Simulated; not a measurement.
# What PBE and CCSD(T) cost for B3N4

B3N4 has 7 atoms, and is taken here as neutral and with spin multiplicity 4, which need not be its ground state. A run at the CCSD(T)/def2-SVP level (98 basis functions) finished in 6.0 s, on 4 threads of an AMD EPYC 7B13 (Zen 3), building on an earlier run. Every run below took under ten seconds.

Neighbour distances: N–N 1.26 Å, B–N 1.31 to 1.50 Å, B–B 1.91 Å. Single points, computed with an electronic-structure code. Settings: unrestricted; no search from other starts; started from an earlier run. Each one ran with 4 threads of an AMD EPYC 7B13 (Zen 3).

| Method | Basis | Energy (hartree) | Correlation energy (hartree) | Wall time | Notes |
| --- | --- | --- | --- | --- | --- |
| PBE-D4 | def2-TZVP (217 functions) | −293.24206 | – | 2.5 s |  |
| r²SCAN-D4 | def2-TZVP (217 functions) | −293.43725 | – | 4.2 s |  |
| PBE0-D4 | def2-TZVP (217 functions) | −293.24041 | – | 3.3 s |  |
| ωB97M-V | def2-TZVP (217 functions) | −293.50191 | – | 7.5 s |  |
| PBE-QIDH | def2-TZVP (217 functions) | −293.16911 | – | 5.5 s | 7 frozen orbitals |
| MP2 | def2-TZVP (217 functions) | −292.87643 | −0.96611 | 3.2 s | 7 frozen orbitals |
| CCSD(T) | def2-SVP (98 functions) | −292.43659 | −0.85805 | 6.0 s | 7 frozen orbitals |

No ratio to PBE-D4/def2-TZVP is drawn for the higher levels, because of different settings or a start from an earlier run.

The CCSD(T)/def2-SVP run was launched with `dft run in.yaml --threads 4 --pin off --events-out ev --progress --plain --max-ram 4787MiB`.

Times are wall-clock times, each measured once on a host shared with other jobs, which makes it rough. The program was a development build of December 2026, and later builds may differ in speed. The results hold for the settings shown, and need not be converged.
